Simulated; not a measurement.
# C5H7BO at 3 levels of theory: results, times and hardware

C5H7BO (SMILES Bc1cocc1C) has 14 atoms, and is taken here as neutral and with spin multiplicity 1. A run at the CCSD(T)/def2-SVP level (133 basis functions) finished in 37 s, on 2 threads of an Arm Neoverse V1.

Neighbour distances include: C–O 1.34 to 1.38 Å, C–C 1.36 to 1.50 Å, B–C 1.52 Å, C–H 1.09 to 1.10 Å. Single points, computed with an electronic-structure code. Hardware for each run: 2 threads of an Arm Neoverse V1.
- MP2 (def2-TZVPP, 315 functions; 7 frozen orbitals): 16 s; energy −294.17119 hartree, correlation energy −1.13413 hartree
- CCSD(T) (def2-SVP, 133 functions; 7 frozen orbitals): 37 s; energy −293.72457 hartree, correlation energy −1.01520 hartree

No cost ratio is given, since the runs differ in settings.

Another geometry was used too. Neighbour distances include: C–O 1.33 to 1.35 Å, C–C 1.36 to 1.49 Å, B–C 1.53 Å, C–H 1.07 to 1.09 Å. Single point, run with an electronic-structure code. Settings: def2-SVP (133 functions); no search from other starts. r²SCAN-D4 took 2.9 s on 2 threads of an Arm Neoverse V1. Result: energy −294.39198 hartree, HOMO–LUMO gap 3.70 eV.

The CCSD(T)/def2-SVP run was launched with `dft run input.yaml --threads 2 --pin off --max-ram 5220MiB --events-out events.jsonl --progress --plain --runs-dir runs`.

Each time is the wall time of a single run on a shared host, where other jobs can slow it. The program was a development build of December 2026, and later builds may differ in speed. Unless noted, its times include a search for a lower state from other starts. The results hold for the settings shown, and need not be converged.
